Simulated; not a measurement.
# CH2FGaOS: results and run times by method

CH2FGaOS (SMILES [OH][Ga]([F])[CH]=S) has 7 atoms, and is taken here as neutral and with spin multiplicity 3, which need not be its ground state. A run at the PBE0-DH/def2-TZVPP level (211 basis functions) finished in 8.0 s, on 4 threads of an AMD EPYC 9R45 (Zen 5). Every run below took under ten seconds.

Neighbour distances include: Ga–F 1.75 Å, Ga–O 1.77 Å, Ga–C 1.97 Å, C–S 1.61 Å. Single points, run with an electronic-structure code. Hardware for each run: 4 threads of an AMD EPYC 9R45 (Zen 5).

| Method | Basis | Energy (hartree) | Dipole (D) | Wall time | Notes |
| --- | --- | --- | --- | --- | --- |
| r²SCAN50 | def2-mTZVPP (140 functions) | −2537.25615 | 3.29 | 1.9 s | restricted open-shell; also forces |
| PBE0-DH | def2-TZVPP (211 functions) | −2536.78585 | – | 8.0 s | 17 frozen orbitals; unrestricted |

No cost ratio is given, since the runs differ in settings.

The PBE0-DH/def2-TZVPP run was launched with `dft run in.yaml --threads 4 --pin off --events-out ev --progress --plain --max-ram 10444MiB`.

Times are wall-clock times, each measured once on a shared host, where other jobs can slow it. The program was a development build of December 2026, and later builds may differ in speed. Unless noted, its times include a search for a lower state from other starts. Results belong to these settings; their convergence is not shown here.
